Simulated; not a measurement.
# How long does r²SCAN take for GaSnSiH2?

GaSnSiH2 (SMILES [SiH2]=[Sn-][Ga]) has 5 atoms, and is taken here with a charge of −1 and with spin multiplicity 1. A run at the r²SCAN-D4/def2-SVPD level (110 basis functions) needed 1.6 s, on 2 threads of an Intel Xeon Platinum 8488C (Sapphire Rapids). Every run below took under ten seconds.

Neighbour distances: Ga–Sn 2.78 Å, Sn–Si 2.37 Å, Si–H 1.49 to 1.57 Å. Single points, computed with an electronic-structure code. Each one ran with 2 threads of an Intel Xeon Platinum 8488C (Sapphire Rapids).

| Method | Basis | Energy (hartree) | HOMO–LUMO gap (eV) | Wall time | Notes |
| --- | --- | --- | --- | --- | --- |
| r²SCAN-D4 | def2-SVPD (110 functions) | −2429.59286 | 1.62 | 1.6 s | no search from other starts; core potential |
| HF | STO-3G (56 functions) | −8150.66674 | – | 4.8 s |  |

No cost ratio is given, since the runs differ in settings. The highest filled level lies above zero in at least one run, where the extra charge is then held only by the finite basis.

The r²SCAN-D4/def2-SVPD run was launched with `dft run input.yaml --threads 2 --pin off --max-ram 4350MiB --events-out events.jsonl --progress --plain --runs-dir runs`.

Each time is the wall time of a single run on a host shared with other jobs, which makes it rough. The times of the program are those of a development build of December 2026. Unless noted, its times include a search for a lower state from other starts. The results hold for the settings shown, and need not be converged.
